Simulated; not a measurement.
The cost of calculations on C5H4O2

C5H4O2 has 11 atoms, and is taken here with a charge of +1 and with spin multiplicity 2. A run at the CCSD(T)/def2-SVP level (118 basis functions) finished in 5.3 min, on 1 thread of an Intel Xeon Platinum 8488C (Sapphire Rapids). Every run below took under ten minutes.

Neighbour distances: C–O 1.22 to 1.35 Å, C–C 1.34 to 1.46 Å, C–H 1.08 Å. Single points, run with an electronic-structure code. Settings: unrestricted. Hardware for each run: 1 thread of an Intel Xeon Platinum 8488C (Sapphire Rapids).

Method   Basis                     Energy (hartree)  Correlation energy (hartree)  Wall time  Notes
PBE      def2-SVP (118 functions)  −342.37911        –                             42 s
revPBE   def2-SVP (118 functions)  −342.68358        –                             40 s
r²SCAN   def2-SVP (118 functions)  −342.58162        –                             44 s
HF       def2-SVP (118 functions)  −340.81193        –                             38 s
B3LYP    6-31G* (113 functions)    −343.02194        –                             37 s
MP2      def2-SVP (118 functions)  −341.75052        −0.93859                      28 s       7 frozen orbitals
CCSD(T)  def2-SVP (118 functions)  −341.83826        −1.02633                      5.3 min    7 frozen orbitals

No ratio to PBE/def2-SVP is drawn for the higher levels, because of different settings or searches for a lower state. MP2/def2-SVP gives 91 % of the correlation energy of CCSD(T)/def2-SVP.

The CCSD(T)/def2-SVP run was launched with:
    dft run run.yaml --threads 1 --pin off --max-ram 3480MiB --events-out events.jsonl --progress --plain --runs-dir runs

Each time is the wall time of a single run on a shared host, where other jobs can slow it. The times of the program are those of a development build of December 2026. Unless noted, its times include a search for a lower state from other starts. Results belong to these settings; their convergence is not shown here.
